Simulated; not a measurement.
# How long does r²SCAN take for BGeHCl?

BGeHCl (SMILES [B+]=[GeH][Cl]) has 4 atoms, and is taken here with a charge of +1 and with spin multiplicity 1. A run at the r²SCAN-D4/def2-SVP level (69 basis functions) needed 1.4 s, on 1 thread of an Intel Xeon Platinum 8375C (Ice Lake).

Neighbour distances: Ge–Cl 2.05 Å, B–Ge 2.02 Å, Ge–H 1.55 Å. Single points, computed with an electronic-structure code. Each run used 1 thread of an Intel Xeon Platinum 8375C (Ice Lake).
- r²SCAN-D4 (def2-SVP, 69 functions; no search from other starts): 1.4 s; energy −2561.71194 hartree, HOMO–LUMO gap 0.34 eV
- HF (STO-3G, 33 functions): 0.22 s; energy −2530.91348 hartree

No cost ratio is given, since the runs differ in settings.

The r²SCAN-D4/def2-SVP run was launched with `dft run input.yaml --threads 1 --pin off --max-ram 2610MiB --events-out events.jsonl --progress --plain --runs-dir runs`.

Each time is the wall time of a single run on a host shared with other jobs, which makes it rough. The program was a development build of December 2026, and later builds may differ in speed. Unless noted, its times include a search for a lower state from other starts. The results hold for the settings shown, and need not be converged.
